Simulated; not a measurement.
The cost of calculations on C2H5BrClGa

C2H5BrClGa (SMILES [CH3][Ga]([Br])[CH2]Cl) has 10 atoms, and is taken here as neutral and with spin multiplicity 1. A run at the CCSD(T)/def2-SVP level (135 basis functions) took 91 s, on 2 threads of an AMD EPYC (Zen 3). Every run below took under five minutes.

Neighbour distances: Ga–Br 2.31 Å, Ga–C 1.95 to 1.97 Å, C–Cl 1.83 Å, C–H 1.10 Å. Single points, run with an electronic-structure code. Hardware for each run: 2 threads of an AMD EPYC (Zen 3).

Method   Basis                       Energy (hartree)  Correlation energy (hartree)  HOMO–LUMO gap (eV)  Dipole (D)  Wall time  Notes
PBE0     def2-SVPD (186 functions)   −5036.95269       –                             6.45                2.83        30 s       also forces
MP2      def2-TZVPP (270 functions)  −5034.96265       −1.04004                      –                   –           34 s       25 frozen orbitals
CCSD(T)  def2-SVP (135 functions)    −5034.02922       −0.91720                      –                   –           91 s       25 frozen orbitals

No ratio to PBE0/def2-SVPD is drawn for MP2/def2-TZVPP or CCSD(T)/def2-SVP, since the runs differ in settings.

The CCSD(T)/def2-SVP run was launched with:
    dft run input.yaml --threads 2 --pin off --max-ram 4350MiB --events-out events.jsonl --progress --plain --runs-dir runs

Times are wall-clock times, each measured once on a shared host, where other jobs can slow it. The times of the program are those of a development build of December 2026. Unless noted, its times include a search for a lower state from other starts. The results hold for the settings shown, and need not be converged.
